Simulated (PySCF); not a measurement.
# C7H12FN at 2 levels of theory: results, times and hardware

C7H12FN (SMILES CC1(C2CC2)NC1CF) has 21 atoms, and is taken here as neutral and with spin multiplicity 1. An NMR calculation at the PBE0/pcSseg-1 level (213 basis functions) took 1.9 min in PySCF, on 1 thread of an Intel Xeon at 2.5 GHz.

Neighbour distances include: C–F 1.37 Å, C–N 1.45 Å, C–C 1.49 to 1.52 Å, N–H 1.02 Å. NMR calculation with field gradients, run with PySCF 2.14.0 (with in-house routines). Settings: pcSseg-1 (213 functions); density fitting. PBE0 took 1.9 min on 1 thread of an Intel Xeon at 2.5 GHz. Result: mean C shielding 156.2 ppm, mean H shielding 30.31 ppm, HOMO–LUMO gap 8.16 eV.

Another geometry was used too. Neighbour distances include: C–F 1.38 Å, C–N 1.44 to 1.45 Å, C–C 1.49 to 1.52 Å, N–H 1.02 Å. Single point, computed with PySCF 2.14.0 (with in-house routines). Settings: pcseg-1 (186 functions); density fitting; continuum solvent, chloroform. BLYP took 11 s on 1 thread of an Intel Xeon 6975P-C (Granite Rapids). Result: energy −428.22519 hartree, HOMO–LUMO gap 6.18 eV, dipole 1.16 D.

Times are wall-clock times, each measured once on a host shared with other jobs, which makes it rough. Results belong to these settings; their convergence is not shown here.
